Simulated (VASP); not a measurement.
# What LDA and r²SCAN cost for CaMg3

The system is a crystal of composition CaMg3. A run at the r²SCAN level (4 atoms, 21×21×6 k mesh) needed 19 min in VASP, with 1 MPI rank on an Intel Xeon.

Cell: 4 atoms, space group P-6m2, edges of 3.409, 3.409 and 10.881 Å, angles of 90°, 90° and 120°, 27.38 Å³ per atom. Single points with forces and stress, computed with VASP 6.6.1. Settings: no spin polarisation.
- LDA (plane waves to 600 eV with PAW (Ca_sv, Mg); 8×8×2 mesh; also fields on a grid): 37 s with 1 MPI rank on an Intel Xeon; no gap, pressure −2.1 GPa, largest force 0.026 eV/Å
- PBEsol (plane waves to 520 eV with PAW (Ca_sv, Mg); 16×16×5 mesh): 2.0 min with 1 MPI rank on an Intel Xeon Platinum 8375C (Ice Lake); no gap, pressure −0.6 GPa, largest force 0.004 eV/Å
- r²SCAN (plane waves to 660 eV with PAW (Ca_sv, Mg); 21×21×6 mesh; also fields on a grid): 19 min with 1 MPI rank on an Intel Xeon; no gap, pressure −0.2 GPa, largest force 0.028 eV/Å

No ratio to LDA is drawn for r²SCAN, since the runs differ in settings. The time of r²SCAN includes a first step with PBE, which took 5.1 min.

Each step of the r²SCAN run was launched with `mpirun -np 1 vasp_std > vasp.out`.

Times are wall-clock times, each measured once on a host shared with other jobs, which makes it rough. Results belong to these settings; their convergence is not shown here.
